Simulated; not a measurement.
# B17HO27: results and run times by method

The system is a supercell of composition B17HO27. A run at the HSE06 level (45 atoms, 1×1×1 shifted k mesh) needed 71 s, on 8 threads of an Arm Neoverse V2, building on an earlier run. Every run below took under five minutes.

Cell: 45 atoms, edges of 7.531, 7.531 and 8.366 Å, angles of 90°, 90° and 120°, 9.13 Å³ per atom. Single points with forces, run with an electronic-structure code. Settings: a 1×1×1 shifted k mesh; spin-polarised; total moment held. Hardware for each run: 8 threads of an Arm Neoverse V2.

| Method | Basis | Gap (eV) | Largest force (eV/Å) | Net moment (μB) | Wall time | Notes |
| --- | --- | --- | --- | --- | --- | --- |
| LDA | PAW (an earlier set), 420 eV | 0.32 | 0.400 | 2.00 | 5.3 s |  |
| r²SCAN | PAW (an earlier set), 500 eV | 1.44 | 0.898 | 2.00 | 13 s |  |
| HSE06 | PAW (an earlier set), 420 eV | 2.95 | 1.139 | 2.00 | 71 s | started from an earlier run; also populations, field gradients and analysis of states |

No ratio to LDA is drawn for r²SCAN or HSE06, since the runs differ in settings. From LDA to HSE06 the gap goes from 0.32 to 2.95 eV.

The HSE06 run was launched with `dft run input.yaml --threads 8 --pin off --max-ram 19783MiB --backend cpu --events-out ev --progress --plain --runs-dir out`.

Each time is the wall time of a single run on a host shared with other jobs, which makes it rough. The program was a development build of December 2026, and later builds may differ in speed. With spin, its times can include a search for a lower state. Gaps lie between the cell's highest filled and lowest empty level on the k mesh. The 1×1×1 mesh is coarse, and a denser one would cost more. The results hold for the settings shown, and need not be converged.
